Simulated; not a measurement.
# CH5LiOSi2: results and run times by method

CH5LiOSi2 has 10 atoms, and is taken here as neutral and with spin multiplicity 1. A run at the r²SCAN-D4/def2-SVP level (98 basis functions) finished in 1.9 s, on 2 threads of an Arm Neoverse V2. Every run below took under ten seconds.

Neighbour distances include: Si–Si 2.29 Å, Si–O 1.58 Å, Si–C 1.90 Å, Li–Si 2.64 to 2.94 Å. Single points, run with an electronic-structure code. Each one ran with 2 threads of an Arm Neoverse V2.

| Method | Basis | Energy (hartree) | Wall time | Notes |
| --- | --- | --- | --- | --- |
| r²SCAN-D4 | def2-SVP (98 functions) | −702.47479 | 1.9 s | no search from other starts |
| HF | STO-3G (38 functions) | −692.70132 | 0.20 s |  |

No ratio is drawn from the two times, since the runs differ in settings.

The r²SCAN-D4/def2-SVP run was launched with `dft run input.yaml --threads 2 --pin off --max-ram 4350MiB --events-out events.jsonl --progress --plain --runs-dir runs`.

Times are wall-clock times, each measured once on a shared host, where other jobs can slow it. The program was a development build of December 2026, and later builds may differ in speed. Unless noted, its times include a search for a lower state from other starts. The results hold for the settings shown, and need not be converged.
